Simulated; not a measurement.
# TaCl5: results and run times by method

The system is TaCl5 in a periodic box. A run at the HSE06-D3(BJ) level (6 atoms, 1×1×1 k mesh) took 29 s, on one NVIDIA H100 GPU and 2 threads of an AMD EPYC 7R13 (Zen 3). Every run below took under a minute.

Cell: 6 atoms, edges of 14.444, 14.944 and 15.444 Å, angles of 90°. Single points, run with an electronic-structure code. Settings: a 1×1×1 k mesh; no spin polarisation. Hardware for each run: one NVIDIA H100 GPU and 2 threads of an AMD EPYC 7R13 (Zen 3).

| Method | Basis | Gap (eV) | Largest force (eV/Å) | Wall time | Notes |
| --- | --- | --- | --- | --- | --- |
| PBE | PAW, 420 eV | 3.03 | 0.046 | 14 s | also forces |
| RPBE | PAW, 420 eV | 3.07 | 0.290 | 14 s | also forces |
| r²SCAN | PAW, 500 eV | 3.36 | 0.254 | 12 s | also forces |
| HSE06-D3(BJ) | PAW, 420 eV | 4.26 | – | 29 s |  |

No ratio to PBE is drawn for r²SCAN or HSE06-D3(BJ), since the runs differ in settings. The gap is 1.23 eV wider with HSE06-D3(BJ) than with PBE.

Each time is the wall time of a single run on a host shared with other jobs, which makes it rough. Other jobs may have used the GPU too. The program was a development build of December 2026, and later builds may differ in speed. Gaps lie between the cell's highest filled and lowest empty level on the k mesh. The results hold for the settings shown, and need not be converged.
